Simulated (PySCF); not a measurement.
# What HCTH407 and PBE0 cost for C4H6ClFSi

C4H6ClFSi (SMILES FC1=C(Cl)C[SiH2]C1) has 13 atoms, and is taken here as neutral and with spin multiplicity 1. An NMR calculation at the PBE0/pcSseg-1 level (163 basis functions) took 18 s in PySCF, on 1 thread of an Arm Neoverse V1.

Neighbour distances include: C–Cl 1.73 Å, Si–C 1.91 Å, C–F 1.35 Å, C–C 1.33 to 1.49 Å. NMR calculations, run with PySCF 2.14.0 (with in-house routines). Settings: density fitting. Each one ran with 1 thread of an Arm Neoverse V1.
- HCTH407 (pcSseg-1, 163 functions): 18 s; mean C shielding 105.8 ppm, mean H shielding 28.87 ppm, HOMO–LUMO gap 5.23 eV
- KT2 (6-31G, 83 functions): 15 s; mean C shielding 127.4 ppm, mean H shielding 30.28 ppm, HOMO–LUMO gap 5.27 eV
- PBE0 (pcSseg-1, 163 functions; also field gradients): 18 s; mean C shielding 107.1 ppm, mean H shielding 28.92 ppm, HOMO–LUMO gap 7.27 eV

No ratio to HCTH407/pcSseg-1 is drawn for PBE0/pcSseg-1, since the runs differ in settings.

Times are wall-clock times, each measured once on a host shared with other jobs, which makes it rough. The results hold for the settings shown, and need not be converged.
